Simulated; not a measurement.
# How long does r²SCAN take for CH3AlBrGa?

CH3AlBrGa has 7 atoms, and is taken here as neutral and with spin multiplicity 1. A run at the r²SCAN-D4/def2-SVP level (111 basis functions) finished in 1.6 s, on 2 threads of an Intel Xeon at 2.7 GHz. Every run below took under ten seconds.

Neighbour distances include: Ga–Br 2.33 Å, Ga–Al 2.88 Å, Ga–C 1.98 Å, Al–C 1.98 Å. Single points, run with an electronic-structure code. Each run used 2 threads of an Intel Xeon at 2.7 GHz.
- r²SCAN-D4 (def2-SVP, 111 functions; no search from other starts): 1.6 s; energy −4780.57895 hartree
- HF (STO-3G, 53 functions): 0.63 s; energy −4723.63223 hartree

No ratio is drawn from the two times, since the runs differ in settings.

The r²SCAN-D4/def2-SVP run was launched with `dft run input.yaml --threads 2 --pin off --max-ram 4350MiB --events-out events.jsonl --progress --plain --runs-dir runs`.

Each time is the wall time of a single run on a shared host, where other jobs can slow it. The times of the program are those of a development build of December 2026. Unless noted, its times include a search for a lower state from other starts. The results hold for the settings shown, and need not be converged.
